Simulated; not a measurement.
The cost of calculations on CH7MgN

CH7MgN has 10 atoms, and is taken here as neutral and with spin multiplicity 1. A run at the CCSD(T)/def2-TZVPP level (192 basis functions) needed 54 s, on 2 threads of an Intel Xeon Platinum 8375C (Ice Lake).

Neighbour distances include: Mg–N 1.90 Å, Mg–C 2.08 Å, N–H 1.01 Å, C–H 1.09 to 1.10 Å. No bond of normal length joins CH5MgN and H2, which come within 2.46 Å. Single points, run with an electronic-structure code. Hardware for each run: 2 threads of an Intel Xeon Platinum 8375C (Ice Lake).

Method     Basis                       Energy (hartree)  Correlation energy (hartree)  HOMO–LUMO gap (eV)  Wall time  Notes
BLYP-D4    def2-TZVPP (192 functions)  −297.13853        –                             –                   2.4 s
PBE-D4     def2-TZVPP (192 functions)  −296.91494        –                             –                   2.0 s
B97M-V     def2-TZVPP (192 functions)  −297.11681        –                             –                   8.0 s
r²SCAN-D4  def2-TZVPP (192 functions)  −297.08570        –                             –                   3.7 s
HF         STO-3G (26 functions)       −292.29554        –                             –                   0.15 s
B3LYP-D4   def2-TZVPP (192 functions)  −297.21446        –                             –                   2.8 s
PBE0-D4    def2-TZVPP (192 functions)  −296.94606        –                             5.79                2.5 s
ωB97M-V    def2-TZVPP (192 functions)  −297.09615        –                             –                   6.0 s
B2PLYP     def2-TZVPP (192 functions)  −297.01921        –                             –                   3.8 s      3 frozen orbitals
MP2        def2-QZVPP (387 functions)  −296.74530        −0.71596                      –                   18 s       3 frozen orbitals
RPA@PBE    def2-TZVPP (192 functions)  −297.05128        −1.06326                      –                   6.5 s      3 frozen orbitals
CCSD(T)    def2-TZVPP (192 functions)  −296.71552        −0.70089                      –                   54 s       3 frozen orbitals

With matching settings and hardware, B2PLYP/def2-TZVPP took about 1.9 times as long as PBE-D4/def2-TZVPP, RPA@PBE/def2-TZVPP about 3.3 times and CCSD(T)/def2-TZVPP about 28 times. No ratio to PBE-D4/def2-TZVPP is drawn for MP2/def2-QZVPP, since the runs differ in settings.

The CCSD(T)/def2-TZVPP run was launched with:
    dft run in.yaml --threads 2 --pin off --events-out ev --progress --plain --max-ram 4352MiB

Each time is the wall time of a single run on a shared host, where other jobs can slow it. The times of the program are those of a development build of December 2026. Unless noted, its times include a search for a lower state from other starts. The results hold for the settings shown, and need not be converged.
